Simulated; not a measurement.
# B2O2 at 8 levels of theory: results, times and hardware

B2O2 has 4 atoms, and is taken here with a charge of +1 and with spin multiplicity 2. A run at the CCSD(T)/def2-TZVPP level (124 basis functions) finished in 33 s, on 4 threads of an Arm Neoverse V1. Every run below took under five minutes.

Neighbour distances: B–O 1.20 Å, B–B 1.64 Å. Single points, run with an electronic-structure code. Settings: unrestricted. Each one ran with 4 threads of an Arm Neoverse V1.

| Method | Basis | Energy (hartree) | Correlation energy (hartree) | Wall time | Notes |
| --- | --- | --- | --- | --- | --- |
| PBE-D4 | def2-TZVPP (124 functions) | −199.60580 | – | 7.0 s |  |
| r²SCAN-D4 | def2-TZVPP (124 functions) | −199.72489 | – | 38 s |  |
| B3LYP-D4 | def2-TZVPP (124 functions) | −199.83766 | – | 7.0 s |  |
| PBE0-D4 | def2-TZVPP (124 functions) | −199.59001 | – | 7.0 s |  |
| ωB97M-V | def2-TZVPP (124 functions) | −199.76004 | – | 22 s |  |
| B2PLYP | def2-TZVPP (124 functions) | −199.67988 | – | 26 s | 4 frozen orbitals |
| MP2 | def2-QZVPP (228 functions) | −199.42843 | −0.60406 | 80 s | 4 frozen orbitals |
| CCSD(T) | def2-TZVPP (124 functions) | −199.41736 | −0.60285 | 33 s | 4 frozen orbitals |

No ratio to PBE-D4/def2-TZVPP is drawn for the higher levels, because of different settings or searches for a lower state. The T1 diagnostic reaches 0.047, so coupled cluster is less dependable here than usual.

The CCSD(T)/def2-TZVPP run was launched with `dft run in.yaml --threads 4 --pin off --events-out ev --progress --plain --max-ram 10444MiB`.

Each time is the wall time of a single run on a host shared with other jobs, which makes it rough. The program was a development build of December 2026, and later builds may differ in speed. Unless noted, its times include a search for a lower state from other starts. Results belong to these settings; their convergence is not shown here.
